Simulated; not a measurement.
# Ag3O: results and run times by method

The system is a crystal of composition Ag3O. A relaxation of cell and atoms at the r²SCAN level (8 atoms, 7×7×6 k mesh) needed 25 s, on 2 threads of an AMD EPYC 9R45 (Zen 5). Every run below took under a minute.

Starting cell: 8 atoms, space group P-31m, edges of 5.318, 5.318 and 4.951 Å, angles of 90°, 90° and 120°, 15.16 Å³ per atom. Relaxations of cell and atoms, computed with an electronic-structure code. Settings: a 7×7×6 k mesh; no spin polarisation. Each one ran with 2 threads of an AMD EPYC 9R45 (Zen 5).
- LDA (plane waves to 420 eV with PAW (an earlier set)): 25 s; relaxed volume 14.20 Å³/atom, no gap
- PBE (plane waves to 420 eV with PAW (an earlier set)): 23 s; relaxed volume 15.79 Å³/atom, no gap
- r²SCAN (plane waves to 500 eV with PAW (an earlier set)): 25 s; relaxed volume 15.26 Å³/atom, no gap

No ratio to PBE is drawn for r²SCAN, since the runs differ in settings.

The r²SCAN run was launched with `dft run input.yaml --threads 2 --pin off --max-ram 5632MiB --backend cpu --events-out ev --progress --plain --runs-dir out`.

Times are wall-clock times, each measured once on a host shared with other jobs, which makes it rough. The times of the program are those of a development build of December 2026. Results belong to these settings; their convergence is not shown here.
